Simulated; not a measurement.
# CH7B2Ga: results and run times by method

CH7B2Ga (SMILES CB[BH][GaH2]) has 11 atoms, and is taken here as neutral and with spin multiplicity 1. A run at the CCSD(T)/def2-TZVPP level (239 basis functions) finished in 2.1 min, on 4 threads of an Arm Neoverse V1.

Neighbour distances include: Ga–B 2.07 Å, B–C 1.57 Å, B–B 1.62 Å, Ga–H 1.57 to 1.58 Å. Single points, computed with an electronic-structure code. Each run used 4 threads of an Arm Neoverse V1.

| Method | Basis | Energy (hartree) | Correlation energy (hartree) | HOMO–LUMO gap (eV) | Dipole (D) | Wall time | Notes |
| --- | --- | --- | --- | --- | --- | --- | --- |
| LDA | def2-TZVPP (239 functions) | −2012.80631 | – | 3.17 | – | 1.2 s |  |
| revPBE-D4 | def2-TZVPP (239 functions) | −2016.68885 | – | 3.35 | – | 1.9 s |  |
| B97M-V | def2-TZVPP (239 functions) | −2016.49870 | – | 3.84 | – | 9.5 s |  |
| r²SCAN-D4 | def2-TZVPP (239 functions) | −2016.76148 | – | 3.83 | 0.79 | 4.3 s | also forces |
| HSE06-D4 | def2-TZVPP (239 functions) | −2016.45019 | – | 4.56 | – | 3.2 s |  |
| PBE0-D4 | def2-TZVPP (239 functions) | −2016.45828 | – | 5.34 | – | 2.9 s |  |
| ωB97X-V | def2-TZVPP (239 functions) | −2016.63545 | – | 9.67 | – | 8.0 s |  |
| B2PLYP | def2-TZVPP (239 functions) | −2016.36858 | – | – | – | 5.5 s | 12 frozen orbitals |
| MP2 | def2-QZVPP (470 functions) | −2015.45214 | −0.87694 | – | – | 23 s | 12 frozen orbitals |
| RPA@PBE | def2-TZVPP (239 functions) | −2015.53993 | −1.07137 | – | – | 4.8 s | 12 frozen orbitals |
| CCSD(T) | def2-TZVPP (239 functions) | −2015.20826 | −0.67783 | – | – | 2.1 min | 12 frozen orbitals |

At the same numerical settings on the same kind of machine, B2PLYP/def2-TZVPP took about 4.4 times as long as LDA/def2-TZVPP, RPA@PBE/def2-TZVPP about 3.8 times and CCSD(T)/def2-TZVPP about 100 times. No ratio to LDA/def2-TZVPP is drawn for r²SCAN-D4/def2-TZVPP or MP2/def2-QZVPP, since the runs differ in settings.

The CCSD(T)/def2-TZVPP run was launched with `dft run in.yaml --threads 4 --pin off --events-out ev --progress --plain --max-ram 10444MiB`.

Each time is the wall time of a single run on a host shared with other jobs, which makes it rough. The times of the program are those of a development build of December 2026. Unless noted, its times include a search for a lower state from other starts. The results hold for the settings shown, and need not be converged.
